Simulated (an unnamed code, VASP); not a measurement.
# Rb31Cl32: results and run times by method

The system is a supercell of composition Rb31Cl32 with a charge of −1 per cell. A run at the HSE06 level (63 atoms, 1×1×1 shifted k mesh) took 23 s in the unnamed code, on one NVIDIA GB200 GPU and 8 threads of an Arm Neoverse V2.

Cell: 63 atoms, edges of 13.093 Å, angles of 90°, 35.63 Å³ per atom. Single point with forces, populations and analysis of states, computed with the unnamed code. Settings: plane waves to 420 eV with PAW; a 1×1×1 shifted k mesh; no spin polarisation; symmetry off. HSE06 took 23 s on one NVIDIA GB200 GPU and 8 threads of an Arm Neoverse V2. Result: gap 6.44 eV, largest force 0.053 eV/Å.

The cell is the same as above. Single point with forces and stress, run with VASP 6.6.1. Settings: plane waves to 400 eV with PAW (Cl, Rb_sv); a 1×1×1 shifted k mesh; no spin polarisation; symmetry off; PBEsol. Result: largest force 0.008 eV/Å.

The HSE06 run was launched with `dft run in.yaml --threads 8 --pin off --max-ram 118750MiB --runs-dir r --events-out ev --progress --plain --backend cuda --devices 0, --max-vram 170GiB`.

Each time is the wall time of a single run on a host shared with other jobs, which makes it rough. Other jobs may have used the GPU too. The unnamed code was a development build of December 2026, and later builds may differ in speed. Gaps lie between the cell's highest filled and lowest empty level on the k mesh. The results hold for the settings shown, and need not be converged.
